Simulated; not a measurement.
# The cost of calculations on Rh2CoO4

The system is a crystal of composition Rh2CoO4. A run at the r²SCAN level (14 atoms, 6×6×6 k mesh) finished in 7.5 s, on 4 threads of an Arm Neoverse V2. Every run below took under ten minutes.

Starting cell: 14 atoms, space group Fd-3m, edges of 6.047 Å, angles of 60°, 11.17 Å³ per atom. Relaxation of cell and atoms, run with an electronic-structure code. Further output: populations. Settings: plane waves to 420 eV with PAW; a 6×6×6 k mesh; spin-polarised. PBE-D3(BJ) took 6.4 min on 1 thread of an Arm Neoverse V1. Result: relaxed volume 10.97 Å³/atom, gap 0.43 eV.

Another cell: 14 atoms, space group Fd-3m, edges of 6.011 Å, angles of 60°, 10.97 Å³ per atom. Single point with forces and stress, computed with an electronic-structure code. Settings: plane waves to 500 eV with PAW; a 6×6×6 k mesh; no spin polarisation. r²SCAN took 7.5 s on 4 threads of an Arm Neoverse V2. Result: no gap, pressure −4.2 GPa, largest force 0.637 eV/Å.

The forces show that the atoms are well away from equilibrium.

The r²SCAN run was launched with `dft run input.yaml --threads 4 --pin off --max-ram 10240MiB --backend cpu --events-out ev --progress --plain --runs-dir out`.

Each time is the wall time of a single run on a host shared with other jobs, which makes it rough. The times of the program are those of a development build of December 2026. With spin, its times can include a search for a lower state. Gaps are read on the k mesh, which can miss the band edges. The results hold for the settings shown, and need not be converged.
